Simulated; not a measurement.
Timings for C5H9FS: r²SCAN, CCSD(T) and more

C5H9FS (SMILES FC1CCCC1S) has 16 atoms, and is taken here as neutral and with spin multiplicity 1. A run at the CCSD(T)/def2-SVP level (147 basis functions) took 1.9 min, on 2 threads of an Arm Neoverse N1. Every run below took under five minutes.

Neighbour distances include: C–S 1.84 Å, C–F 1.40 Å, C–C 1.53 to 1.55 Å, S–H 1.35 Å. Single points, computed with an electronic-structure code. Each one ran with 2 threads of an Arm Neoverse N1.

Method   Basis                       Energy (hartree)  Correlation energy (hartree)  Wall time  Notes
MP2      def2-TZVPP (354 functions)  −692.94929        −1.27775                      34 s       11 frozen orbitals
CCSD(T)  def2-SVP (147 functions)    −692.31736        −1.11958                      1.9 min    11 frozen orbitals

No cost ratio is given, since the runs differ in settings.

Another geometry was used too. Neighbour distances include: C–S 1.84 Å, C–F 1.38 Å, C–C 1.52 to 1.54 Å, S–H 1.33 Å. Single point, computed with an electronic-structure code. Settings: def2-SVP (147 functions); no search from other starts. r²SCAN-D4 took 6.6 s on 2 threads of an Arm Neoverse N1. Result: energy −693.45112 hartree, HOMO–LUMO gap 6.02 eV.

The CCSD(T)/def2-SVP run was launched with:
    dft run input.yaml --threads 2 --pin off --max-ram 5220MiB --events-out events.jsonl --progress --plain --runs-dir runs

Each time is the wall time of a single run on a shared host, where other jobs can slow it. The times of the program are those of a development build of December 2026. Unless noted, its times include a search for a lower state from other starts. The results hold for the settings shown, and need not be converged.
